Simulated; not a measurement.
LaSc3N4 at 4 levels of theory: results, times and hardware

The system is a crystal of composition LaSc3N4. A run at the HSE06 level (8 atoms, 4×4×4 k mesh) took 3.6 min, on 4 threads of an Arm Neoverse V1. Every run below took under five minutes.

Cell: 8 atoms, space group Cm, edges of 6.178, 6.178 and 6.638 Å, angles of 121.4°, 121.4° and 35.9°, 15.54 Å³ per atom. Single points with forces, stress and bands on a path, run with an electronic-structure code. Settings: no spin polarisation. Each run used 4 threads of an Arm Neoverse V1.

Method  Basis        k mesh  Gap (eV)  Pressure (GPa)  Largest force (eV/Å)  Wall time  Notes
PBE     PAW, 420 eV  8×8×6   1.89      1.2             0.046                 23 s
r²SCAN  PAW, 500 eV  8×8×6   2.18      0.0             0.002                 49 s       also fields on a grid
HSE06   PAW, 420 eV  4×4×4   2.96      −1.0            0.102                 3.6 min    also fields on a grid
PBE0    PAW, 420 eV  4×4×4   3.67      −1.0            0.102                 3.6 min    also fields on a grid

No ratio to PBE is drawn for r²SCAN, HSE06 or PBE0, since the runs differ in settings.

Starting cell: 8 atoms, space group Cm, edges of 6.204, 6.204 and 6.649 Å, angles of 121.4°, 121.4° and 35.8°, 15.68 Å³ per atom. Relaxation of cell and atoms, run with an electronic-structure code. Further output: fields on a grid. Settings: plane waves to 500 eV with PAW; a 6×6×4 k mesh; no spin polarisation. r²SCAN took 2.0 min on 4 threads of an Arm Neoverse V1. Result: relaxed volume 15.54 Å³/atom, gap 2.14 eV.

The HSE06 run was launched with:
    dft run input.yaml --threads 4 --pin off --max-ram 6451MiB --backend cpu --events-out ev --progress --plain --runs-dir out

Each time is the wall time of a single run on a host shared with other jobs, which makes it rough. The program was a development build of December 2026, and later builds may differ in speed. Gaps are read on the k mesh, which can miss the band edges. Results belong to these settings; their convergence is not shown here.
